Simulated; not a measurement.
# How long does CCSD(T) take for BSiH4S?

BSiH4S has 7 atoms, and is taken here as neutral and with spin multiplicity 2. A run at the CCSD(T)/def2-TZVPP level (171 basis functions) took 25 s, on 2 threads of an Intel Xeon 6975P-C (Granite Rapids).

Neighbour distances: B–S 1.73 Å, B–Si 1.98 Å, S–H 1.35 Å, Si–H 1.49 Å. Single points, computed with an electronic-structure code. Settings: def2-TZVPP (171 functions); unrestricted. Each one ran with 2 threads of an Intel Xeon 6975P-C (Granite Rapids).

| Method | Energy (hartree) | Correlation energy (hartree) | Wall time | Notes |
| --- | --- | --- | --- | --- |
| PBE-D4 | −714.54525 | – | 1.6 s |  |
| r²SCAN-D4 | −714.84156 | – | 3.0 s |  |
| B3LYP-D4 | −714.96596 | – | 2.3 s |  |
| PBE0-D4 | −714.61458 | – | 2.1 s |  |
| ωB97M-V | −714.83787 | – | 6.5 s |  |
| CCSD(T) | −713.91419 | −0.44894 | 25 s | 11 frozen orbitals |

No ratio to PBE-D4 is drawn for the higher levels, because of different settings or searches for a lower state.

The CCSD(T) run was launched with `dft run in.yaml --threads 2 --pin off --events-out ev --progress --plain --max-ram 4352MiB`.

Times are wall-clock times, each measured once on a host shared with other jobs, which makes it rough. The program was a development build of December 2026, and later builds may differ in speed. Unless noted, its times include a search for a lower state from other starts. Results belong to these settings; their convergence is not shown here.
